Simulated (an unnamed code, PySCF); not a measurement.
# C8H14O6Si at 8 levels of theory: results, times and hardware

C8H14O6Si has 29 atoms, and is taken here as neutral and with spin multiplicity 1. A run at the MP2/def2-SVP level (284 basis functions) finished in 13 s in the unnamed code, on 4 threads of an Arm Neoverse V1, building on an earlier run.

Neighbour distances include: Si–O 1.70 to 1.71 Å, Si–C 1.86 Å, C–O 1.21 to 1.37 Å, C–C 1.50 to 1.54 Å. Single points, computed with the unnamed code. Settings: no search from other starts. Each run used 4 threads of an Arm Neoverse V1.

| Method | Basis | Energy (hartree) | Correlation energy (hartree) | HOMO–LUMO gap (eV) | Wall time | Notes |
| --- | --- | --- | --- | --- | --- | --- |
| PBE-D4 | def2-SVP (284 functions) | −1052.67278 | – | 5.01 | 6.0 s | started from an earlier run |
| r²SCAN-D4 | def2-TZVP (555 functions) | −1054.24543 | – | 5.62 | 25 s | started from an earlier run |
| HF | 6-31G (167 functions) | −1048.99539 | – | 15.96 | 3.0 s |  |
| B3LYP-D4 | 6-31G (167 functions) | −1054.06183 | – | 7.20 | 6.0 s |  |
| PBE0-D4 | def2-SVP (284 functions) | −1052.72642 | – | 7.87 | 13 s | started from an earlier run |
| MP2 | def2-SVP (284 functions) | −1051.02020 | −2.26558 | – | 13 s | 19 frozen orbitals; started from an earlier run |

With matching settings and hardware, B3LYP-D4/6-31G took about 2.0 times as long as HF/6-31G. No ratio to HF/6-31G is drawn for PBE0-D4/def2-SVP or MP2/def2-SVP, since the runs differ in settings.

Another geometry was used too. Neighbour distances include: Si–O 1.68 to 1.69 Å, Si–C 1.84 Å, C–O 1.20 to 1.35 Å, C–C 1.49 to 1.53 Å. NMR calculations, computed with PySCF 2.14.0 (with in-house routines). Settings: pcSseg-1 (332 functions); density fitting. Each one ran with 2 threads of an Intel Xeon at 2.6 GHz.

| Method | Mean C shielding (ppm) | Mean H shielding (ppm) | HOMO–LUMO gap (eV) | Notes |
| --- | --- | --- | --- | --- |
| KT2 | 111.3 | 29.49 | 5.36 |  |
| PBE0 | 108.1 | 29.56 | 7.96 | also field gradients and fields on a grid |

The MP2/def2-SVP run was launched with `dft run in.yaml --threads 4 --pin off --events-out ev --progress --plain --max-ram 6963MiB`.

Times are wall-clock times, each measured once on a shared host, where other jobs can slow it. The times of the unnamed code are those of a development build of December 2026. The results hold for the settings shown, and need not be converged.
